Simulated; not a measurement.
# What PBE and r²SCAN cost for La2Ti2O7

The system is a periodic cell of composition La2Ti2O7. A run at the r²SCAN level (22 atoms, 5×5×4 k mesh) needed 6.2 min, on 1 thread of an Arm Neoverse V2.

Cell: 22 atoms, space group Cmc2_1, edges of 12.947, 12.947 and 5.570 Å, angles of 90°, 90° and 162.6°, 12.68 Å³ per atom. Single points with forces, stress, populations and field gradients, run with an electronic-structure code. Settings: a 5×5×4 k mesh; no spin polarisation. Each run used 1 thread of an Arm Neoverse V2.
- PBE (plane waves to 420 eV with PAW): 3.0 min; gap 2.88 eV, pressure 2.7 GPa, largest force 0.154 eV/Å
- r²SCAN (plane waves to 500 eV with PAW; also fields on a grid): 6.2 min; gap 3.28 eV, pressure −0.3 GPa, largest force 0.270 eV/Å

No ratio is drawn from the two times, since the runs differ in settings.

The r²SCAN run was launched with `dft run input.yaml --threads 1 --pin off --max-ram 2560MiB --backend cpu --events-out ev --progress --plain --runs-dir out`.

Each time is the wall time of a single run on a shared host, where other jobs can slow it. The times of the program are those of a development build of December 2026. Gaps are read on the k mesh, which can miss the band edges. Results belong to these settings; their convergence is not shown here.
